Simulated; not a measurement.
# Timings for HfOF: PBE, CCSDT(Q) and more

HfOF has 3 atoms, and is taken here as neutral and with spin multiplicity 2. A run at the CCSDT(Q)/def2-SVP level (60 basis functions) took 56 s, on one NVIDIA H100 GPU and 2 threads of an AMD EPYC 7R13 (Zen 3). Every run below took under a minute.

Neighbour distances: Hf–F 1.91 Å, Hf–O 2.00 Å. Single points, computed with an electronic-structure code. Settings: def2-SVP (60 functions); core potential.

| Method | Energy (hartree) | Correlation energy (hartree) | Dipole (D) | Wall time | Hardware | Notes |
| --- | --- | --- | --- | --- | --- | --- |
| PBE | −222.83371 | – | – | 9.0 s | 1 thread, AMD EPYC 7R13 (Zen 3) | unrestricted |
| r²SCAN | −222.91283 | – | 4.85 | 17 s | 1 thread, AMD EPYC 7R13 (Zen 3) | unrestricted; also forces |
| HF | −221.65551 | – | – | 7.5 s | 1 thread, AMD EPYC 7R13 (Zen 3) | unrestricted |
| B3LYP | −222.98655 | – | – | 3.0 s | 1 thread, AMD EPYC 7R13 (Zen 3) | unrestricted |
| BHLYP | −222.77364 | – | – | 4.2 s | 1 thread, AMD EPYC 7R13 (Zen 3) | unrestricted |
| ωB97M-V | −222.83378 | – | 5.18 | 15 s | 1 thread, AMD EPYC 7R13 (Zen 3) | unrestricted; also forces |
| B2PLYP | −222.67507 | – | – | 6.5 s | 1 thread, AMD EPYC 7R13 (Zen 3) | 6 frozen orbitals; unrestricted |
| RPA@PBE | −222.30443 | −0.72272 | – | 10 s | 1 thread, AMD EPYC 7R13 (Zen 3) | 6 frozen orbitals; unrestricted |
| CCSD(T) | −222.13411 | −0.49647 | – | 57 s | 1 thread, AMD EPYC 7R13 (Zen 3) | 6 frozen orbitals; restricted open-shell; also forces |
| CCSDT(Q) | −222.13403 | −0.49638 | – | 56 s | 1 × NVIDIA H100 + 2 threads, AMD EPYC 7R13 (Zen 3) | 6 frozen orbitals; restricted open-shell |

No ratio to PBE is drawn for the higher levels, because of different hardware or settings or searches for a lower state. ⟨S²⟩ of the unrestricted determinant reaches 1.63, against 0.75 for a pure spin state.

The CCSDT(Q) run was launched with `dft run in.yaml --threads 2 --pin off --events-out ev --progress --plain --max-ram 24576MiB --backend cuda --devices 0, --max-vram 18GiB`.

Each time is the wall time of a single run on a host shared with other jobs, which makes it rough. Other jobs may have used the GPU too. The times of the program are those of a development build of December 2026. Unless noted, its times include a search for a lower state from other starts. The results hold for the settings shown, and need not be converged.
